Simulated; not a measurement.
# Al4B3: results and run times by method

Al4B3 has 7 atoms, and is taken here as neutral and with spin multiplicity 2. A run at the PBE0-D4/def2-TZVP level (241 basis functions) finished in 18 s, on 4 threads of an Arm Neoverse V2, building on an earlier run. Every run below took under a minute.

Neighbour distances: Al–Al 2.54 to 3.00 Å, Al–B 2.04 to 2.46 Å, B–B 1.60 Å. Single points, computed with an electronic-structure code. Settings: def2-TZVP (241 functions); unrestricted; no search from other starts; started from an earlier run. Each run used 4 threads of an Arm Neoverse V2.
- BLYP-D4: 8.0 s; energy −1044.16534 hartree
- PBE-D4 (also forces): 7.5 s; energy −1043.54630 hartree, dipole 2.30 D
- r²SCAN-D4: 17 s; energy −1044.02589 hartree
- PBE0-D4: 18 s; energy −1043.62299 hartree
- r²SCAN0-D4: 44 s; energy −1043.98964 hartree

No ratio to PBE-D4 is drawn for r²SCAN-D4, PBE0-D4 or r²SCAN0-D4, since the runs differ in settings. ⟨S²⟩ of the unrestricted determinant reaches 1.67, against 0.75 for a pure spin state.

The PBE0-D4 run was launched with `dft run in.yaml --threads 4 --pin off --events-out ev --progress --plain --max-ram 4787MiB`.

Times are wall-clock times, each measured once on a shared host, where other jobs can slow it. The program was a development build of December 2026, and later builds may differ in speed. Results belong to these settings; their convergence is not shown here.
